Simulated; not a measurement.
# Ag36N: results and run times by method

The system is a supercell of composition Ag36N. A run at the r²SCAN level (37 atoms, 2×2×2 k mesh) finished in 14 s, on one NVIDIA H100 GPU and 2 threads of an AMD EPYC 7R13 (Zen 3). Every run below took under a minute.

Cell: 37 atoms, edges of 8.801, 8.801 and 11.734 Å, angles of 60°, 17.37 Å³ per atom. Single points with forces, computed with an electronic-structure code. Settings: a 2×2×2 k mesh; no spin polarisation. Hardware for each run: one NVIDIA H100 GPU and 2 threads of an AMD EPYC 7R13 (Zen 3).

| Method | Basis | Gap (eV) | Largest force (eV/Å) | Wall time |
| --- | --- | --- | --- | --- |
| LDA | PAW (an earlier set), 420 eV | none | 0.072 | 16 s |
| PBEsol | PAW (an earlier set), 420 eV | none | 0.058 | 16 s |
| r²SCAN | PAW (an earlier set), 500 eV | none | 0.087 | 14 s |

No ratio to LDA is drawn for r²SCAN, since the runs differ in settings.

Times are wall-clock times, each measured once on a host shared with other jobs, which makes it rough. Other jobs may have used the GPU too. The times of the program are those of a development build of December 2026. The results hold for the settings shown, and need not be converged.
